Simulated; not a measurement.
# Timings for VP2H6Br2: PBE, PBE0 and more

VP2H6Br2 has 11 atoms, and is taken here with a charge of +1 and with spin multiplicity 5, which need not be its ground state. A run at the PBE0-D4/def2-TZVP level (251 basis functions) needed 23 s, on 4 threads of an Intel Xeon 6975P-C (Granite Rapids). Every run below took under a minute.

Neighbour distances: V–Br 2.40 to 2.46 Å, V–P 2.45 to 2.46 Å, P–H 1.42 Å. Single points, run with an electronic-structure code. Settings: def2-TZVP (251 functions); unrestricted; no search from other starts. Each one ran with 4 threads of an Intel Xeon 6975P-C (Granite Rapids).
- PBE-D4 (started from an earlier run): 10 s; energy −6777.12870 hartree
- r²SCAN-D4 (started from an earlier run): 23 s; energy −6778.33819 hartree
- PBE0-D4: 23 s; energy −6777.37827 hartree

No ratio to PBE-D4 is drawn for r²SCAN-D4 or PBE0-D4, because of different settings or a start from an earlier run.

The PBE0-D4 run was launched with `dft run in.yaml --threads 4 --pin off --events-out ev --progress --plain --max-ram 8704MiB`.

Each time is the wall time of a single run on a shared host, where other jobs can slow it. The program was a development build of December 2026, and later builds may differ in speed. Results belong to these settings; their convergence is not shown here.
